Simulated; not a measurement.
# The cost of calculations on Hf6TaO16

The system is a supercell of composition Hf6TaO16 with a charge of −2 per cell. A run at the HSE06 level (23 atoms, 1×1×1 shifted k mesh) took 45 s, on 8 threads of an Intel Xeon 6975P-C (Granite Rapids), building on an earlier run. Every run below took under a minute.

Cell: 23 atoms, edges of 7.192, 7.352 and 7.330 Å, angles of 58.7°, 60.8° and 60.5°, 11.91 Å³ per atom. Single points with forces, computed with an electronic-structure code. Settings: a 1×1×1 shifted k mesh; spin-polarised; total moment held. Hardware for each run: 8 threads of an Intel Xeon 6975P-C (Granite Rapids).

| Method | Basis | Gap (eV) | Largest force (eV/Å) | Net moment (μB) | Wall time | Notes |
| --- | --- | --- | --- | --- | --- | --- |
| PBE | PAW (an earlier set), 550 eV | 0.14 | 0.014 | 1.00 | 4.3 s |  |
| r²SCAN | PAW (an earlier set), 500 eV | 0.29 | 0.797 | 1.00 | 7.0 s |  |
| HSE06 | PAW (an earlier set), 420 eV | 1.34 | 1.829 | 1.00 | 45 s | started from an earlier run; also populations, field gradients and analysis of states |

No ratio to PBE is drawn for r²SCAN or HSE06, since the runs differ in settings. At one k point in this cell, the results of HSE06 may be off.

The HSE06 run was launched with `dft run input.yaml --threads 8 --pin off --max-ram 18841MiB --backend cpu --events-out ev --progress --plain --runs-dir out`.

Times are wall-clock times, each measured once on a host shared with other jobs, which makes it rough. The program was a development build of December 2026, and later builds may differ in speed. With spin, its times can include a search for a lower state. Gaps lie between the cell's highest filled and lowest empty level on the k mesh. The 1×1×1 mesh is coarse, and a denser one would cost more. The results hold for the settings shown, and need not be converged.
